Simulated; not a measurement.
# B33P31 at 2 levels of theory: results, times and hardware

The system is a supercell of composition B33P31 with a charge of +2 per cell. A run at the HSE06 level (64 atoms, 1×1×1 shifted k mesh) finished in 87 s, on 7 threads of an Arm Neoverse V2. Every run below took under five minutes.

Starting cell: 64 atoms, edges of 9.040 Å, angles of 90°, 11.54 Å³ per atom. Relaxation of the atoms, run with an electronic-structure code. Further output: populations. Settings: plane waves to 420 eV with PAW; a 1×1×1 shifted k mesh; no spin polarisation; symmetry off. PBEsol took 19 s on 7 threads of an Arm Neoverse V2. Result: gap 0.69 eV.

Cell: 64 atoms, edges of 9.040 Å, angles of 90°, 11.54 Å³ per atom. Its atoms' positions may differ from those above. Single point with forces, populations and analysis of states, computed with an electronic-structure code. Settings: plane waves to 420 eV with PAW; a 1×1×1 shifted k mesh; no spin polarisation; symmetry off. HSE06 took 87 s on 7 threads of an Arm Neoverse V2. Result: largest force 0.557 eV/Å.

At one k point in this cell, the results of HSE06 may be off. The forces show that the atoms are well away from equilibrium.

The HSE06 run was launched with `dft run in.yaml --threads 7 --pin off --max-ram 13300MiB --runs-dir r --events-out ev --progress --plain`.

Times are wall-clock times, each measured once on a host shared with other jobs, which makes it rough. The times of the program are those of a development build of December 2026. Gaps lie between the cell's highest filled and lowest empty level on the k mesh. Results belong to these settings; their convergence is not shown here.
